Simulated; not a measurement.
# The cost of calculations on BeN2H6Cl2

BeN2H6Cl2 has 11 atoms, and is taken here with a charge of +1 and with spin multiplicity 2. A run at the PBE0-D4/def2-TZVP level (191 basis functions) finished in 9.5 s, on 4 threads of an Arm Neoverse V2, building on an earlier run.

Neighbour distances: Be–Cl 1.97 Å, Be–N 1.79 Å, N–H 1.02 Å. Single points, run with an electronic-structure code. Settings: def2-TZVP (191 functions); unrestricted; no search from other starts; started from an earlier run. Each one ran with 4 threads of an Arm Neoverse V2.
- PBE-D4: 6.5 s; energy −1047.68433 hartree
- r²SCAN-D4: 15 s; energy −1048.09253 hartree
- PBE0-D4: 9.5 s; energy −1047.76465 hartree

No ratio to PBE-D4 is drawn for r²SCAN-D4 or PBE0-D4, because of a start from an earlier run.

The PBE0-D4 run was launched with `dft run in.yaml --threads 4 --pin off --events-out ev --progress --plain --max-ram 3916MiB`.

Each time is the wall time of a single run on a shared host, where other jobs can slow it. The program was a development build of December 2026, and later builds may differ in speed. Results belong to these settings; their convergence is not shown here.
